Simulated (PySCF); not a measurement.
# How long does PBE0 take for C5H7Br?

C5H7Br has 13 atoms, and is taken here as neutral and with spin multiplicity 1. An NMR calculation at the PBE0/pcSseg-1 level (161 basis functions) needed 23 s in PySCF, on 1 thread of an Arm Neoverse V1. Every run below took under a minute.

Neighbour distances: C–Br 1.94 Å, C–C 1.53 to 1.83 Å, C–H 1.08 to 1.09 Å. NMR calculations with field gradients, computed with PySCF 2.14.0 (with in-house routines). Settings: pcSseg-1 (161 functions); density fitting. Each run used 1 thread of an Arm Neoverse V1.

| Method | Mean C shielding (ppm) | Mean H shielding (ppm) | HOMO–LUMO gap (eV) | Wall time | Notes |
| --- | --- | --- | --- | --- | --- |
| BLYP | 121.1 | 29.40 | 5.97 | 17 s | continuum solvent, methanol |
| PBE0 | 133.9 | 29.52 | 8.21 | 23 s |  |

No ratio is drawn from the two times, since the runs differ in settings.

Times are wall-clock times, each measured once on a shared host, where other jobs can slow it. The results hold for the settings shown, and need not be converged.
